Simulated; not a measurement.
# CH8AlBSi: results and run times by method

CH8AlBSi (SMILES CB[SiH2][AlH2]) has 12 atoms, and is taken here as neutral and with spin multiplicity 1. A run at the CCSD(T)/def2-TZVPP level (258 basis functions) finished in 11 min, on 2 threads of an Arm Neoverse V1.

Neighbour distances include: Al–Si 2.46 Å, B–Si 1.99 Å, B–C 1.56 Å, Si–H 1.49 Å. Single points, computed with an electronic-structure code. Hardware for each run: 2 threads of an Arm Neoverse V1.

| Method | Basis | Energy (hartree) | Correlation energy (hartree) | HOMO–LUMO gap (eV) | Dipole (D) | Wall time | Notes |
| --- | --- | --- | --- | --- | --- | --- | --- |
| BLYP-D4 | def2-TZVPP (258 functions) | −599.65282 | – | 2.93 | – | 4.0 s |  |
| revPBE-D4 | def2-TZVPP (258 functions) | −599.57647 | – | 2.97 | – | 3.5 s |  |
| B97M-V | def2-TZVPP (258 functions) | −599.57540 | – | 3.29 | – | 17 s |  |
| r²SCAN-D4 | def2-TZVPP (258 functions) | −599.58484 | – | 3.34 | 0.78 | 8.5 s | also forces |
| HSE06-D4 | def2-TZVPP (258 functions) | −599.34454 | – | 3.94 | – | 6.0 s |  |
| LC-ωPBE | def2-TZVPP (258 functions) | −599.46390 | – | 9.23 | – | 4.7 s |  |
| PBE0-D4 | def2-TZVPP (258 functions) | −599.36300 | – | 4.70 | – | 5.5 s |  |
| PBE-QIDH | def2-TZVPP (258 functions) | −599.16921 | – | – | – | 10 s | 12 frozen orbitals |
| MP2 | def2-QZVPP (494 functions) | −598.59885 | −0.51802 | – | – | 39 s | 12 frozen orbitals |
| RPA@PBE | def2-TZVPP (258 functions) | −598.95138 | −0.94150 | – | – | 9.5 s | 12 frozen orbitals |
| CCSD(T) | def2-TZVPP (258 functions) | −598.63364 | −0.57175 | – | – | 11 min | 12 frozen orbitals |

With matching settings and hardware, PBE-QIDH/def2-TZVPP took about 2.5 times as long as BLYP-D4/def2-TZVPP, RPA@PBE/def2-TZVPP about 2.4 times and CCSD(T)/def2-TZVPP about 170 times. No ratio to BLYP-D4/def2-TZVPP is drawn for r²SCAN-D4/def2-TZVPP or MP2/def2-QZVPP, since the runs differ in settings.

The CCSD(T)/def2-TZVPP run was launched with `dft run in.yaml --threads 2 --pin off --events-out ev --progress --plain --max-ram 4352MiB`.

Each time is the wall time of a single run on a shared host, where other jobs can slow it. The times of the program are those of a development build of December 2026. Unless noted, its times include a search for a lower state from other starts. Results belong to these settings; their convergence is not shown here.
